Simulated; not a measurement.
What PBE and r²SCAN cost for HfH3Cl

The system is a periodic cell of composition HfH3Cl. A run at the r²SCAN level (10 atoms, 12×12×4 k mesh) needed 11 min, on 1 thread of an Intel Xeon 6975P-C (Granite Rapids).

Cell: 10 atoms, edges of 3.588, 3.588 and 11.858 Å, angles of 88.1°, 88.3° and 60.5°, 13.28 Å³ per atom. Single points, run with an electronic-structure code. Settings: a 12×12×4 k mesh; no spin polarisation. Each one ran with 1 thread of an Intel Xeon 6975P-C (Granite Rapids).

Method  Basis        Gap (eV)  Pressure (GPa)  Largest force (eV/Å)  Wall time  Notes
PBE     PAW, 420 eV  0.12      –               –                     75 s       started from an earlier run; also analysis of states
r²SCAN  PAW, 500 eV  0.36      −1.4            0.184                 11 min     also forces, stress, bands on a path, DOS, Bader charges, populations and fields on a grid

No ratio is drawn from the two times, since the runs differ in settings.

The r²SCAN run was launched with:
    dft run input.yaml --threads 1 --pin off --max-ram 2560MiB --backend cpu --events-out ev --progress --plain --runs-dir out

Each time is the wall time of a single run on a shared host, where other jobs can slow it. The program was a development build of December 2026, and later builds may differ in speed. Gaps are read on the k mesh, which can miss the band edges. Results belong to these settings; their convergence is not shown here.
